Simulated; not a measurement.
# How long does CCSD(T) take for WHOF5?

WHOF5 has 8 atoms, and is taken here as neutral and with spin multiplicity 3, which need not be its ground state. A run at the CCSD(T)/def2-SVP level (121 basis functions) took 6.8 min, on 2 threads of an Arm Neoverse V1. Every run below took under ten minutes.

Neighbour distances: W–F 1.86 Å, W–O 1.83 Å, O–H 0.96 Å. Single points, run with an electronic-structure code. Settings: def2-TZVP (232 functions); unrestricted; no search from other starts; core potential. Each run used 4 threads of an Arm Neoverse V2.
- PBE-D4 (started from an earlier run): 16 s; energy −642.02608 hartree
- r²SCAN-D4 (started from an earlier run): 27 s; energy −642.32449 hartree
- PBE0-D4: 25 s; energy −641.92900 hartree

No ratio to PBE-D4 is drawn for r²SCAN-D4 or PBE0-D4, because of different settings or a start from an earlier run.

Another geometry was used too. Neighbour distances: W–F 1.84 to 2.07 Å, W–O 1.83 Å, O–H 0.96 Å. Single points, run with an electronic-structure code. Settings: unrestricted; core potential. Each one ran with 2 threads of an Arm Neoverse V1.
- MP2 (def2-TZVPP, 256 functions; 6 frozen orbitals): 2.0 min; energy −641.31370 hartree, correlation energy −1.92237 hartree
- CCSD(T) (def2-SVP, 121 functions; 6 frozen orbitals): 6.8 min; energy −640.09563 hartree, correlation energy −1.46974 hartree

No ratio is drawn from the two times, since the runs differ in settings.

The CCSD(T)/def2-SVP run was launched with `dft run input.yaml --threads 2 --pin off --max-ram 5220MiB --events-out events.jsonl --progress --plain --runs-dir runs`.

Times are wall-clock times, each measured once on a shared host, where other jobs can slow it. The times of the program are those of a development build of December 2026. Unless noted, its times include a search for a lower state from other starts. The results hold for the settings shown, and need not be converged.
